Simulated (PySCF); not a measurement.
# TaSiH4OF5: results and run times by method

TaSiH4OF5 has 12 atoms, and is taken here as neutral and with spin multiplicity 1. A run at the CCSD(T)/def2-SVP level (154 basis functions) finished in 2.5 min in PySCF, on 8 threads of an Intel Xeon 6975P-C (Granite Rapids).

Neighbour distances include: Ta–F 1.84 to 2.16 Å, Ta–O 2.04 Å, Si–O 1.67 Å, Ta–H 2.20 Å. The geometry comes from a search for a transition state. Single points, computed with PySCF 2.14.0. Settings: density fitting; core potential. Each run used 8 threads of an Intel Xeon 6975P-C (Granite Rapids).

| Method | Basis | Energy (hartree) | Correlation energy (hartree) | HOMO–LUMO gap (eV) | Dipole (D) | Wall time | Notes |
| --- | --- | --- | --- | --- | --- | --- | --- |
| PBE-D4 | def2-TZVPP (340 functions) | −923.36836 | – | 5.19 | 2.90 | 12 s |  |
| SVWN5 | def2-TZVPP (340 functions) | −919.08370 | – | 5.01 | 3.05 | 8.1 s |  |
| r²SCAN-D4 | def2-TZVPP (340 functions) | −923.80936 | – | 5.69 | 2.97 | 19 s |  |
| B3LYP-D4 | def2-TZVPP (340 functions) | −924.08665 | – | 7.05 | 3.10 | 11 s |  |
| PBE0-D4 | def2-TZVPP (340 functions) | −923.33640 | – | 7.53 | 3.11 | 10 s |  |
| ωB97M-V | def2-TZVPP (340 functions) | −923.77643 | – | 12.09 | 3.06 | 41 s |  |
| PBE-QIDH | def2-TZVPP (340 functions) | −923.08229 | – | – | – | 12 s | 12 frozen orbitals |
| MP2 | def2-TZVPP (340 functions) | −922.38344 | −2.01744 | – | – | 5.4 s | 12 frozen orbitals |
| CCSD(T) | def2-SVP (154 functions) | −921.06992 | −1.57034 | – | – | 2.5 min | 12 frozen orbitals |

With matching settings and hardware, r²SCAN-D4/def2-TZVPP took about 1.6 times as long as PBE-D4/def2-TZVPP, ωB97M-V/def2-TZVPP about 3.5 times and PBE-QIDH/def2-TZVPP about as long. No ratio to PBE-D4/def2-TZVPP is drawn for MP2/def2-TZVPP or CCSD(T)/def2-SVP, because of different settings or possibly different loads on the hosts.

The CCSD(T)/def2-SVP run was launched with `python input.py`.

Times are wall-clock times, each measured once on a shared host, where other jobs can slow it. Results belong to these settings; their convergence is not shown here.
